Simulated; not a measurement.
# What LDA and CCSD(T) cost for HfH3S3Cl

HfH3S3Cl (SMILES [SH][Hf]([SH])([SH])[Cl]) has 8 atoms, and is taken here as neutral and with spin multiplicity 1. A run at the CCSD(T)/def2-TZVPP level (266 basis functions) took 4.8 min, on 4 threads of an Arm Neoverse V2.

Neighbour distances: Hf–Cl 2.33 Å, Hf–S 2.42 to 2.43 Å, S–H 1.35 Å. Single points, computed with an electronic-structure code. Settings: core potential. Each one ran with 4 threads of an Arm Neoverse V2.

| Method | Basis | Energy (hartree) | Correlation energy (hartree) | HOMO–LUMO gap (eV) | Dipole (D) | Wall time | Notes |
| --- | --- | --- | --- | --- | --- | --- | --- |
| LDA | def2-TZVPP (266 functions) | −1699.16792 | – | 3.87 | – | 1.7 s |  |
| revPBE-D4 | def2-TZVPP (266 functions) | −1704.65994 | – | 3.97 | – | 3.3 s |  |
| B97M-V | def2-TZVPP (266 functions) | −1704.48419 | – | 4.51 | – | 15 s |  |
| r²SCAN-D4 | def2-TZVPP (266 functions) | −1704.81199 | – | 4.41 | 1.23 | 8.5 s | also forces |
| HSE06-D4 | def2-TZVPP (266 functions) | −1704.28861 | – | 5.17 | – | 5.5 s |  |
| LC-ωPBE | def2-TZVPP (266 functions) | −1704.43330 | – | 10.82 | – | 3.7 s |  |
| PBE0-D4 | def2-TZVPP (266 functions) | −1704.31989 | – | 5.94 | – | 5.5 s |  |
| B2PLYP | def2-TZVPP (266 functions) | −1704.27843 | – | – | – | 8.0 s | 20 frozen orbitals |
| MP2 | def2-QZVPP (451 functions) | −1702.82428 | −1.16134 | – | – | 26 s | 20 frozen orbitals |
| RPA@PBE | def2-TZVPP (266 functions) | −1703.23285 | −1.69741 | – | – | 7.5 s | 20 frozen orbitals |
| CCSD(T) | def2-TZVPP (266 functions) | −1702.77339 | −1.15724 | – | – | 4.8 min | 20 frozen orbitals |

With matching settings and hardware, B2PLYP/def2-TZVPP took about 4.7 times as long as LDA/def2-TZVPP, RPA@PBE/def2-TZVPP about 4.4 times and CCSD(T)/def2-TZVPP about 170 times. No ratio to LDA/def2-TZVPP is drawn for r²SCAN-D4/def2-TZVPP or MP2/def2-QZVPP, since the runs differ in settings.

The CCSD(T)/def2-TZVPP run was launched with `dft run in.yaml --threads 4 --pin off --events-out ev --progress --plain --max-ram 10444MiB`.

Times are wall-clock times, each measured once on a host shared with other jobs, which makes it rough. The times of the program are those of a development build of December 2026. Unless noted, its times include a search for a lower state from other starts. Results belong to these settings; their convergence is not shown here.
